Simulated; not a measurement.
Timings for GeSiH5O: HF and r²SCAN

GeSiH5O (SMILES [O][SiH2][GeH3]) has 8 atoms, and is taken here as neutral and with spin multiplicity 2. A run at the r²SCAN-D4/def2-SVP level (89 basis functions) needed 2.7 s, on 2 threads of an Intel Xeon Platinum 8259CL (Cascade Lake). Every run below took under ten seconds.

Neighbour distances: Ge–Si 2.54 Å, Si–O 1.52 Å, Ge–H 1.51 to 1.52 Å, Si–H 1.47 Å. Single points, run with an electronic-structure code. Settings: unrestricted. Each one ran with 2 threads of an Intel Xeon Platinum 8259CL (Cascade Lake).

Method     Basis                    Energy (hartree)  Wall time  Notes
r²SCAN-D4  def2-SVP (89 functions)  −2444.18047       2.7 s      no search from other starts
HF         STO-3G (37 functions)    −2414.06162       1.1 s

No cost ratio is given, since the runs differ in settings.

The r²SCAN-D4/def2-SVP run was launched with:
    dft run input.yaml --threads 2 --pin off --max-ram 4350MiB --events-out events.jsonl --progress --plain --runs-dir runs

Times are wall-clock times, each measured once on a shared host, where other jobs can slow it. The times of the program are those of a development build of December 2026. Unless noted, its times include a search for a lower state from other starts. Results belong to these settings; their convergence is not shown here.
